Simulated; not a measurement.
# What HF and r²SCAN cost for CH2AlClSi

CH2AlClSi (SMILES [SiH2]=[C-][Al+][Cl]) has 6 atoms, and is taken here as neutral and with spin multiplicity 1. A run at the r²SCAN-D4/def2-SVP level (78 basis functions) needed 1.5 s, on 1 thread of an Intel Xeon Platinum 8488C (Sapphire Rapids). Every run below took under ten seconds.

Neighbour distances: Al–Cl 2.04 Å, Si–C 1.78 Å, Al–C 1.88 Å, Si–H 1.47 to 1.48 Å. Single points, run with an electronic-structure code. Hardware for each run: 1 thread of an Intel Xeon Platinum 8488C (Sapphire Rapids).

| Method | Basis | Energy (hartree) | Wall time | Notes |
| --- | --- | --- | --- | --- |
| r²SCAN-D4 | def2-SVP (78 functions) | −1030.92312 | 1.5 s | no search from other starts |
| HF | STO-3G (34 functions) | −1017.61101 | 0.18 s |  |

No cost ratio is given, since the runs differ in settings.

The r²SCAN-D4/def2-SVP run was launched with `dft run input.yaml --threads 1 --pin off --max-ram 2610MiB --events-out events.jsonl --progress --plain --runs-dir runs`.

Each time is the wall time of a single run on a shared host, where other jobs can slow it. The times of the program are those of a development build of December 2026. Unless noted, its times include a search for a lower state from other starts. Results belong to these settings; their convergence is not shown here.
